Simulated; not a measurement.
# V3As at 2 levels of theory: results, times and hardware

The system is a crystal of composition V3As. A relaxation of cell and atoms at the r²SCAN level (8 atoms, 8×8×8 k mesh) needed 49 s, on 1 thread of an Intel Xeon 6975P-C (Granite Rapids). Every run below took under a minute.

Starting cell: 8 atoms, space group Pm-3n, edges of 4.711 Å, angles of 90°, 13.07 Å³ per atom. Relaxations of cell and atoms, computed with an electronic-structure code. Settings: an 8×8×8 k mesh; no spin polarisation.
- PBE (plane waves to 420 eV with PAW): 44 s on 1 thread of an Intel Xeon Platinum 8488C (Sapphire Rapids); relaxed volume 13.23 Å³/atom, no gap
- r²SCAN (plane waves to 500 eV with PAW): 49 s on 1 thread of an Intel Xeon 6975P-C (Granite Rapids); relaxed volume 13.01 Å³/atom, no gap

No cost ratio is given, since the runs differ in hardware and settings.

The r²SCAN run was launched with `dft run input.yaml --threads 1 --pin off --max-ram 2560MiB --backend cpu --events-out ev --progress --plain --runs-dir out`.

Times are wall-clock times, each measured once on a shared host, where other jobs can slow it. The program was a development build of December 2026, and later builds may differ in speed. The results hold for the settings shown, and need not be converged.
